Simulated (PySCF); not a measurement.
# The cost of calculations on COTm

COTm has 3 atoms, and is taken here with a charge of +2 and with spin multiplicity 1. A run at the CAM-B3LYP level (59 basis functions) needed 2.5 s in PySCF, on 2 threads of an Arm Neoverse V2, building on an earlier run.

Neighbour distances: Tm–C 2.76 Å, C–O 1.11 Å. Single points with forces, run with PySCF 2.14.0. Settings: Tm lcecp-0-SVP with ECP59, C def2-SVP, O def2-SVP (59 functions); density fitting; 13 f electrons in the core, outside the multiplicity; started from an earlier run. Hardware for each run: 2 threads of an Arm Neoverse V2.

| Method | Energy (hartree) | HOMO–LUMO gap (eV) | Wall time |
| --- | --- | --- | --- |
| revPBE | −145.08360 | 6.72 | 2.1 s |
| CAM-B3LYP | −144.99170 | 11.38 | 2.5 s |

No cost ratio is given, because of a start from an earlier run.

The CAM-B3LYP run was launched with `OMP_NUM_THREADS=2 python run.py`.

Times are wall-clock times, each measured once on a shared host, where other jobs can slow it. The results hold for the settings shown, and need not be converged.
